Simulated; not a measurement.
What HF and r²SCAN cost for C2HMgN

C2HMgN (SMILES C1=[C]2[Mg][N]12) has 5 atoms, and is taken here as neutral and with spin multiplicity 3, which need not be its ground state. A run at the r²SCAN-D4/def2-SVP level (65 basis functions) finished in 3.3 s, on 1 thread of an Arm Neoverse V2. Every run below took under ten seconds.

Neighbour distances include: Mg–N 2.03 Å, Mg–C 2.15 Å, C–N 1.33 to 1.60 Å, C–C 1.34 Å. Single points, run with an electronic-structure code. Settings: unrestricted. Each run used 1 thread of an Arm Neoverse V2.

Method     Basis                    Energy (hartree)  Wall time  Notes
r²SCAN-D4  def2-SVP (65 functions)  −331.20563        3.3 s      no search from other starts
HF         STO-3G (25 functions)    −326.04641        0.14 s

No ratio is drawn from the two times, since the runs differ in settings. ⟨S²⟩ of the unrestricted determinant reaches 2.18, against 2.00 for a pure spin state.

The r²SCAN-D4/def2-SVP run was launched with:
    dft run input.yaml --threads 1 --pin off --max-ram 2610MiB --events-out events.jsonl --progress --plain --runs-dir runs

Each time is the wall time of a single run on a host shared with other jobs, which makes it rough. The times of the program are those of a development build of December 2026. Unless noted, its times include a search for a lower state from other starts. Results belong to these settings; their convergence is not shown here.
